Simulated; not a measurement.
# Hf30NO64: results and run times by method

The system is a supercell of composition Hf30NO64 with a charge of −1 per cell. A run at the r²SCAN level (95 atoms, 1×1×1 k mesh) needed 6.6 s, on one NVIDIA H100 GPU and 4 threads of an AMD EPYC 7R13 (Zen 3). Every run below took under ten seconds.

Cell: 95 atoms, edges of 10.323, 10.425 and 10.705 Å, angles of 90°, 99.7° and 90°, 11.96 Å³ per atom. Single points with forces, run with an electronic-structure code. Settings: a 1×1×1 k mesh; spin-polarised; total moment held. Each one ran with one NVIDIA H100 GPU and 4 threads of an AMD EPYC 7R13 (Zen 3).
- PBE (plane waves to 420 eV with PAW (an earlier set); started from an earlier run): 3.7 s; gap 0.15 eV, largest force 0.027 eV/Å, net moment 2.00 μB
- r²SCAN (plane waves to 500 eV with PAW (an earlier set)): 6.6 s; gap 0.23 eV, largest force 0.609 eV/Å, net moment 2.00 μB

No ratio is drawn from the two times, since the runs differ in settings.

Each time is the wall time of a single run on a host shared with other jobs, which makes it rough. Other jobs may have used the GPU too. The program was a development build of December 2026, and later builds may differ in speed. With spin, its times can include a search for a lower state. Gaps lie between the cell's highest filled and lowest empty level on the k mesh. Results belong to these settings; their convergence is not shown here.
